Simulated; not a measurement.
# The cost of calculations on C5H5Cl4Nb

C5H5Cl4Nb has 15 atoms, and is taken here as neutral and with spin multiplicity 1. A run at the RPA@PBE/def2-SVP level (198 basis functions) needed 4.8 s, on 4 threads of an Intel Xeon 6975P-C (Granite Rapids), building on an earlier run. Every run below took under a minute.

Neighbour distances: Nb–Cl 2.37 Å, Nb–C 2.43 to 2.44 Å, C–C 1.43 Å, C–H 1.10 Å. Single points, computed with an electronic-structure code. Settings: no search from other starts; core potential; started from an earlier run. Hardware for each run: 4 threads of an Intel Xeon 6975P-C (Granite Rapids).

| Method | Basis | Energy (hartree) | Correlation energy (hartree) | HOMO–LUMO gap (eV) | Dipole (D) | Wall time | Notes |
| --- | --- | --- | --- | --- | --- | --- | --- |
| PBE-D4 | def2-SVP (198 functions) | −2089.89913 | – | 2.06 | – | 2.1 s |  |
| r²SCAN-D4 | def2-TZVP (373 functions) | −2091.51492 | – | 2.36 | 5.94 | 9.5 s | also forces |
| HSE06-D4 | def2-TZVP (373 functions) | −2090.82196 | – | 3.22 | – | 11 s |  |
| PBE0-D4 | def2-SVP (198 functions) | −2090.02339 | – | 3.98 | – | 3.4 s |  |
| PBE-QIDH | def2-TZVP (373 functions) | −2090.40140 | – | – | – | 17 s | 25 frozen orbitals |
| MP2 | def2-SVP (198 functions) | −2087.65765 | −1.57010 | – | – | 3.2 s | 25 frozen orbitals |
| RPA@PBE | def2-SVP (198 functions) | −2088.37108 | −2.39164 | – | – | 4.8 s | 25 frozen orbitals |

No ratio to PBE-D4/def2-SVP is drawn for the higher levels, because of different settings or a start from an earlier run.

The RPA@PBE/def2-SVP run was launched with `dft run in.yaml --threads 4 --pin off --events-out ev --progress --plain --max-ram 6963MiB`.

Times are wall-clock times, each measured once on a shared host, where other jobs can slow it. The times of the program are those of a development build of December 2026. Results belong to these settings; their convergence is not shown here.
